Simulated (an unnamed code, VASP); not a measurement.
# PtPd2P2 at 2 levels of theory: results, times and hardware

The system is a crystal of composition PtPd2P2. A relaxation of cell and atoms at the r²SCAN+rVV10 level (10 atoms, 6×6×6 k mesh) needed 2.5 min in the unnamed code, on 4 threads of an Arm Neoverse V1.

Starting cell: 10 atoms, space group Cmcm, edges of 6.518, 6.518 and 5.070 Å, angles of 90°, 90° and 130.8°, 16.31 Å³ per atom. Relaxation of cell and atoms, computed with the unnamed code. Settings: plane waves to 500 eV with PAW; a 6×6×6 k mesh; no spin polarisation. r²SCAN+rVV10 took 2.5 min on 4 threads of an Arm Neoverse V1. Result: relaxed volume 16.55 Å³/atom, no gap.

The cell is the same as at the start above. Single point with forces and stress, computed with VASP 6.6.1. Settings: plane waves to 500 eV with PAW (P, Pd, Pt); a 4×4×4 k mesh; no spin polarisation; PBEsol. Result: no gap, pressure 0.0 GPa, largest force 0.029 eV/Å.

The r²SCAN+rVV10 run was launched with `dft run input.yaml --threads 4 --pin off --max-ram 4608MiB --backend cpu --events-out ev --progress --plain --runs-dir out`.

Each time is the wall time of a single run on a shared host, where other jobs can slow it. The unnamed code was a development build of December 2026, and later builds may differ in speed. The results hold for the settings shown, and need not be converged.
